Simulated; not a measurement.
# The cost of calculations on In6N6H18

In6N6H18 has 30 atoms, and is taken here with a charge of +1 and with spin multiplicity 2. A run at the PBE0-D4/def2-TZVP level (594 basis functions) needed 15 s, on one NVIDIA H100 GPU and 2 threads of an AMD EPYC 7R13 (Zen 3). Every run below took under a minute.

Neighbour distances: In–N 2.13 to 2.24 Å, In–H 1.74 to 1.78 Å, N–H 1.03 to 1.04 Å. Single points, run with an electronic-structure code. Settings: def2-TZVP (594 functions); unrestricted; no search from other starts; density fitting; core potential. Each run used one NVIDIA H100 GPU and 2 threads of an AMD EPYC 7R13 (Zen 3).
- PBE-D4 (started from an earlier run): 6.5 s; energy −1479.81412 hartree
- LC-ωPBE: 17 s; energy −1480.13827 hartree
- PBE0-D4: 15 s; energy −1479.81098 hartree

No ratio to PBE-D4 is drawn for LC-ωPBE or PBE0-D4, since the runs differ in settings.

The PBE0-D4 run was launched with `dft run in.yaml --threads 2 --pin off --events-out ev --progress --plain --max-ram 20480MiB --backend cuda --devices 0, --max-vram 18GiB`.

Each time is the wall time of a single run on a host shared with other jobs, which makes it rough. Other jobs may have used the GPU too. The program was a development build of December 2026, and later builds may differ in speed. The results hold for the settings shown, and need not be converged.
